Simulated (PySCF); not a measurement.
# The cost of calculations on C6H11BO2

C6H11BO2 (SMILES CC(C)C1=CO[BH2-][O+]=C1) has 20 atoms, and is taken here as neutral and with spin multiplicity 1. An NMR calculation at the PBE0/pcSseg-1 level (208 basis functions) finished in 91 s in PySCF, on 1 thread of an Intel Xeon at 2.5 GHz. Every run below took under five minutes.

Neighbour distances include: C–O 1.27 Å, B–O 1.53 Å, C–C 1.40 to 1.53 Å, C–H 1.10 Å. NMR calculations, run with PySCF 2.14.0 (with in-house routines). Settings: pcSseg-1 (208 functions); density fitting. Each run used 1 thread of an Intel Xeon at 2.5 GHz.

| Method | Mean C shielding (ppm) | Mean H shielding (ppm) | HOMO–LUMO gap (eV) | Wall time | Notes |
| --- | --- | --- | --- | --- | --- |
| PBE0 | 87.1 | 28.33 | 4.82 | 91 s | continuum solvent, chloroform |
| WP04 | 75.0 | 28.85 | 3.72 | 94 s |  |

No cost ratio is given, since the runs differ in settings.

Times are wall-clock times, each measured once on a shared host, where other jobs can slow it. The results hold for the settings shown, and need not be converged.
